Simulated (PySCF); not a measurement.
How long does B3LYP take for C2H6Er?

C2H6Er has 9 atoms, and is taken here with a charge of +1 and with spin multiplicity 1. A run at the B3LYP level (91 basis functions) needed 4.7 s in PySCF, on 2 threads of an Arm Neoverse V1, building on an earlier run. Every run below took under ten seconds.

Neighbour distances: Er–C 2.24 Å, C–H 1.11 Å. Single points with forces, run with PySCF 2.14.0. Settings: Er lcecp-1-SVP with ECP57, C def2-SVP, H def2-SVP (91 functions); density fitting; 11 f electrons in the core, outside the multiplicity; started from an earlier run. Hardware for each run: 2 threads of an Arm Neoverse V1.

Method  Energy (hartree)  HOMO–LUMO gap (eV)  Wall time
B3LYP   −117.75316        3.97                4.7 s
TPSSh   −117.74165        3.62                7.4 s

No cost ratio is given, because of a start from an earlier run.

The B3LYP run was launched with:
    OMP_NUM_THREADS=2 python run.py

Times are wall-clock times, each measured once on a shared host, where other jobs can slow it. The results hold for the settings shown, and need not be converged.
